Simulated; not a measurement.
# What HF and r²SCAN cost for C5H8Si2

C5H8Si2 (SMILES [SiH3]C#C[SiH2]C1C=C1) has 15 atoms, and is taken here as neutral and with spin multiplicity 1. A run at the r²SCAN-D4/def2-SVP level (146 basis functions) finished in 1.9 s, on 4 threads of an Arm Neoverse V1.

Neighbour distances: Si–C 1.85 to 1.89 Å, C–C 1.21 to 1.51 Å, Si–H 1.47 Å, C–H 1.06 to 1.09 Å. Single points, computed with an electronic-structure code. Each run used 4 threads of an Arm Neoverse V1.

| Method | Basis | Energy (hartree) | Wall time | Notes |
| --- | --- | --- | --- | --- |
| r²SCAN-D4 | def2-SVP (146 functions) | −773.67458 | 1.9 s | no search from other starts |
| HF | STO-3G (51 functions) | −762.72508 | 0.18 s |  |

No cost ratio is given, since the runs differ in settings.

The r²SCAN-D4/def2-SVP run was launched with `dft run input.yaml --threads 4 --pin off --max-ram 7830MiB --events-out events.jsonl --progress --plain --runs-dir runs`.

Times are wall-clock times, each measured once on a shared host, where other jobs can slow it. The times of the program are those of a development build of December 2026. Unless noted, its times include a search for a lower state from other starts. The results hold for the settings shown, and need not be converged.
